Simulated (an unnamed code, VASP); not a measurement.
The cost of calculations on GaAlP2

The system is a crystal of composition GaAlP2. A run at the G₀W₀+BSE@PBE level (4 atoms, 3×3×2 k mesh) took 3.0 min in VASP, with 1 MPI rank on an Intel Xeon Platinum 8488C (Sapphire Rapids).

Cell: 4 atoms, space group P-4m2, edges of 3.865, 3.865 and 5.456 Å, angles of 90°, 20.38 Å³ per atom. Single points, run with VASP 6.6.1. Settings: no spin polarisation.

Method        Basis                               k mesh  Gap (eV)  Lowest direct exciton (eV)  Pressure (GPa)  Largest force (eV/Å)  Wall time  Hardware                                                 Notes
PBE           PAW (Al_GW, Ga_d_GW, P_GW), 500 eV  3×3×3   1.66      –                           –               0.143                 14 s       1 MPI rank, Intel Xeon Platinum 8488C (Sapphire Rapids)  also forces, stress and fields on a grid
HSE06         PAW (Al, Ga_d, P), 400 eV           4×4×4   2.30      –                           0.2             0.036                 30 min     1 MPI rank, Intel Xeon Platinum 8375C (Ice Lake)         also forces and stress
PBE0          PAW (Al, Ga_d, P), 520 eV           3×3×2   3.06      –                           0.2             0.077                 3.4 min    1 MPI rank, AMD EPYC 9R14 (Zen 4)                        also forces and stress
G₀W₀@LDA      PAW (Al_GW, Ga_d_GW, P_GW), 500 eV  3×3×3   2.19      –                           –               –                     5.0 min    1 MPI rank, Intel Xeon Platinum 8488C (Sapphire Rapids)  212 bands; screening to 150 eV; PRECFOCK = Fast
evGW₀@LDA     PAW (Al_GW, Ga_d_GW, P_GW), 500 eV  4×4×3   2.29      –                           –               –                     27 min     1 MPI rank, Intel Xeon Platinum 8559C (Emerald Rapids)   212 bands; screening to 150 eV; 4 iterations; PRECFOCK = Fast
G₀W₀+BSE@PBE  PAW (Al_GW, Ga_d_GW, P_GW), 500 eV  3×3×2   2.17      1.87                        –               –                     3.0 min    1 MPI rank, Intel Xeon Platinum 8488C (Sapphire Rapids)  198 bands; screening to 100 eV; BSE over 4 filled and 6 empty bands; PRECFOCK = Fast in GW

No ratio to PBE is drawn for the higher levels, since the runs differ in hardware or settings. The 2.19 eV of G₀W₀@LDA is a quasiparticle gap; its starting point has 1.50 eV. The exciton of G₀W₀+BSE@PBE is to be compared with that run's direct quasiparticle gap of 2.17 eV. The times of HSE06 and PBE0 include a first step with PBE, which took 17 s and 8.7 s. Of the 3.0 min for G₀W₀+BSE@PBE, the GW step itself took 80 s and the BSE step took 3.5 s. A busy host probably lengthened the run of evGW₀@LDA.

The cell is the same as above. Single points, run with the unnamed code. Settings: no spin polarisation.

Method       Basis        k mesh  Gap (eV)  Pressure (GPa)  Largest force (eV/Å)  Notes
PBE          PAW, 420 eV  4×4×4   1.62      2.2             0.068                 also forces and stress
r²SCAN       PAW, 500 eV  6×6×6   1.92      0.2             0.019                 also forces, stress and bands on a path
PBE0         PAW, 420 eV  6×6×4   2.96      0.2             0.013                 also forces, stress and bands on a path
G₀W₀@PBEsol  PAW, 420 eV  4×4×4   2.25      –               –                     604 empty bands; screening to 220 eV; contour deformation

No ratio to PBE is drawn for r²SCAN, PBE0 or G₀W₀@PBEsol, since the runs differ in hardware and settings. The 2.25 eV of G₀W₀@PBEsol is a quasiparticle gap; its starting point has 1.48 eV.

Starting cell: 4 atoms, space group P-4m2, edges of 3.898, 3.898 and 5.497 Å, angles of 90°, 20.88 Å³ per atom. Relaxations of cell and atoms, computed with the unnamed code. Settings: a 6×6×4 k mesh; no spin polarisation. Each run used 2 threads of an Arm Neoverse N1.

Method  Basis        Relaxed volume (Å³/atom)  Gap (eV)
PBEsol  PAW, 420 eV  20.30                     1.48
r²SCAN  PAW, 500 eV  20.42                     1.92

Starting cell: 4 atoms, space group P-4m2, edges of 3.868, 3.868 and 5.459 Å, angles of 90°, 20.42 Å³ per atom. Relaxation of cell and atoms, computed with the unnamed code. Settings: plane waves to 420 eV with PAW; a 4×4×4 k mesh; no spin polarisation; HSE06. Result: relaxed volume 20.50 Å³/atom, gap 2.31 eV.

Each step of the G₀W₀+BSE@PBE run was launched with:
    mpirun -np 1 vasp_std > vasp.out

Times are wall-clock times, each measured once on a host shared with other jobs, which makes it rough. The unnamed code was a development build of December 2026. Gaps are read on the k mesh, which can miss the band edges. Results belong to these settings; their convergence is not shown here.
